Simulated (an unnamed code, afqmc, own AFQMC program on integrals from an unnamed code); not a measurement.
# The cost of calculations on NH3O

NH3O has 5 atoms, and is taken here as neutral and with spin multiplicity 3, which need not be its ground state.

Neighbour distances: O–H 0.96 Å, N–H 1.04 Å. No bond of normal length joins H2O and NH, which come within 1.60 Å. The geometry need not be a minimum. Single points, run with the unnamed code.

| Method | Basis | Energy (hartree) | Correlation energy (hartree) | Wall time | Hardware | Notes |
| --- | --- | --- | --- | --- | --- | --- |
| PBE | cc-pVDZ (43 functions) | −131.48716 | – | 1.8 s | 1 thread, Arm Neoverse V2 | unrestricted |
| r²SCAN | cc-pVDZ (43 functions) | −131.57678 | – | 1.5 s | 1 thread, Arm Neoverse V2 | unrestricted |
| HF | cc-pVDZ (43 functions) | −130.98181 | – | 0.18 s | 1 thread, Arm Neoverse V2 | unrestricted |
| B3LYP | cc-pVDZ (43 functions) | −131.64320 | – | 0.84 s | 1 thread, Arm Neoverse V2 | unrestricted |
| PBE0 | cc-pVDZ (43 functions) | −131.49862 | – | 0.90 s | 1 thread, Arm Neoverse V2 | unrestricted |
| ωB97M-V | cc-pVDZ (43 functions) | −131.58719 | – | 3.7 s | 1 thread, Arm Neoverse V2 | unrestricted |
| B2PLYP | cc-pVDZ (43 functions) | −131.52231 | – | 0.99 s | 1 thread, Arm Neoverse V2 | 2 frozen orbitals; unrestricted |
| MP2 | cc-pVDZ (43 functions) | −131.29256 | −0.31811 | 0.27 s | 1 thread, Arm Neoverse V2 | 2 frozen orbitals; restricted open-shell |
| RPA@PBE | cc-pVDZ (43 functions) | −131.47806 | −0.52305 | 3.4 s | 1 thread, Arm Neoverse V2 | 2 frozen orbitals; unrestricted |
| SC-NEVPT2(4,4) | cc-pVDZ (43 functions) | −131.29506 | – | 0.78 s | 1 thread, Arm Neoverse V2 | frozen core; restricted open-shell |
| CCSD(T) | cc-pVDZ (43 functions) | −131.32658 | −0.34477 | 0.90 s | 1 thread, Arm Neoverse V2 | 2 frozen orbitals; unrestricted |
| CCSD(T) | def2-QZVPP (204 functions) | −131.51051 | −0.47080 | 3.0 s | 1 × NVIDIA H100 + 1 thread, AMD EPYC 7R13 (Zen 3) | 2 frozen orbitals; unrestricted |
| CCSDT(Q) | cc-pVDZ (43 functions) | −131.32772 | −0.34591 | 37 s | 1 thread, Arm Neoverse V2 | 2 frozen orbitals; unrestricted |

No ratio to PBE/cc-pVDZ is drawn for the higher levels, because of different hardware or settings or searches for a lower state. CCSDT(Q)/cc-pVDZ lies 1.14 millihartree below CCSD(T)/cc-pVDZ.

The geometry is the same as above. Single point, computed with afqmc (an in-house AFQMC program). Settings: cc-pVTZ (102 functions); unrestricted; 14 correlated electrons; integrals made beforehand; AFQMC/CISD (phaseless, with the CISD trial state; statistical error 0.22 millihartree). Result: energy −131.46826 hartree.

The AFQMC/CISD/cc-pVTZ run was launched with `afqmc ham --method phaseless --trial cisd --walkers 900 --populations 20 --least-time 60 --time-step 0.005 --steps-per-block 50 --equilibration-blocks 28 --max-blocks 4000 --target-error 0.00022 --factor-cut 1e-05 --start spin_pure --seed 3911 --release-times 0.24,0.51,0.99,1.62,2.4 --release-step 0.03 --release-every 3 --taylor-order 6`.

Times are wall-clock times, each measured once on a shared host, where other jobs can slow it. Other jobs may have used the GPU too. The times of the unnamed code are those of a development build of December 2026. Unless noted, its times include a search for a lower state from other starts. The results hold for the settings shown, and need not be converged.
